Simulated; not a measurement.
Ni16S2: results and run times by method

The system is a slab of composition Ni16S2. A run at the r²SCAN level (18 atoms, 7×7×1 k mesh) finished in 26 s, on one NVIDIA H100 GPU and 2 threads of an AMD EPYC 7R13 (Zen 3). Every run below took under a minute.

Cell: 18 atoms, edges of 4.978, 4.978 and 21.780 Å, angles of 90°. Single points with forces, computed with an electronic-structure code. Settings: a 7×7×1 k mesh; spin-polarised. Each one ran with one NVIDIA H100 GPU and 2 threads of an AMD EPYC 7R13 (Zen 3).

Method         Basis        Gap (eV)  Largest force (eV/Å)  Net moment (μB)  Wall time
PBE            PAW, 420 eV  none      0.569                 8.60             19 s
revPBE-D3(BJ)  PAW, 420 eV  none      0.406                 8.67             20 s
r²SCAN         PAW, 500 eV  none      0.637                 11.25            26 s

No ratio to PBE is drawn for r²SCAN, since the runs differ in settings.

Each time is the wall time of a single run on a shared host, where other jobs can slow it. Other jobs may have used the GPU too. The times of the program are those of a development build of December 2026. The results hold for the settings shown, and need not be converged.
